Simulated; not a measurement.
# Timings for H3SeSO: PBE, CCSD(T) and more

H3SeSO has 6 atoms, and is taken here with a charge of +1 and with spin multiplicity 1. A run at the CCSD(T)/def2-TZVPP level (163 basis functions) finished in 44 s, on 2 threads of an Arm Neoverse V1. Every run below took under a minute.

Neighbour distances include: Se–S 2.16 Å, Se–O 1.75 Å, Se–H 1.48 Å, S–H 1.35 Å. Single points, run with an electronic-structure code. Settings: def2-TZVPP (163 functions). Each one ran with 2 threads of an Arm Neoverse V1.

| Method | Energy (hartree) | Correlation energy (hartree) | HOMO–LUMO gap (eV) | Wall time | Notes |
| --- | --- | --- | --- | --- | --- |
| PBE-D4 | −2875.90998 | – | – | 1.6 s |  |
| r²SCAN-D4 | −2876.43490 | – | – | 3.9 s |  |
| B3LYP-D4 | −2876.56710 | – | – | 2.8 s |  |
| PBE0-D4 | −2876.00835 | – | 6.32 | 2.7 s |  |
| ωB97M-V | −2876.32023 | – | – | 8.5 s |  |
| CCSD(T) | −2874.47222 | −0.74788 | – | 44 s | 15 frozen orbitals |

At the same numerical settings on the same kind of machine, r²SCAN-D4 took about 2.4 times as long as PBE-D4, ωB97M-V about 5.3 times and CCSD(T) about 28 times.

The CCSD(T) run was launched with `dft run in.yaml --threads 2 --pin off --events-out ev --progress --plain --max-ram 4352MiB`.

Each time is the wall time of a single run on a host shared with other jobs, which makes it rough. The program was a development build of December 2026, and later builds may differ in speed. Unless noted, its times include a search for a lower state from other starts. The results hold for the settings shown, and need not be converged.
